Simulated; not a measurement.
# Timings for Yb2LaIr3Si: PBE and r²SCAN

The system is a crystal of composition Yb2LaIr3Si. A run at the r²SCAN level (7 atoms, 4×8×8 k mesh) took 1.9 min, on 1 thread of an Intel Xeon 6975P-C (Granite Rapids). Every run below took under five minutes.

Starting cell: 7 atoms, space group Amm2, edges of 8.020, 4.395 and 4.395 Å, angles of 78.2°, 90° and 90°, 21.67 Å³ per atom. Relaxation of cell and atoms, computed with an electronic-structure code. Settings: plane waves to 420 eV with PAW; a 2×4×4 k mesh; no spin polarisation. PBE took 2.2 min on 1 thread of an Intel Xeon 6975P-C (Granite Rapids). Result: relaxed volume 23.55 Å³/atom, no gap.

Another cell: 7 atoms, space group Amm2, edges of 9.160, 4.174 and 4.174 Å, angles of 85.6°, 90° and 90°, 22.73 Å³ per atom. Single point with forces and stress, run with an electronic-structure code. Settings: plane waves to 500 eV with PAW; a 4×8×8 k mesh; no spin polarisation. r²SCAN took 1.9 min on 1 thread of an Intel Xeon 6975P-C (Granite Rapids). Result: no gap, pressure −2.0 GPa, largest force 0.237 eV/Å.

The r²SCAN run was launched with `dft run input.yaml --threads 1 --pin off --max-ram 2560MiB --backend cpu --events-out ev --progress --plain --runs-dir out`.

Each time is the wall time of a single run on a host shared with other jobs, which makes it rough. The program was a development build of December 2026, and later builds may differ in speed. The results hold for the settings shown, and need not be converged.
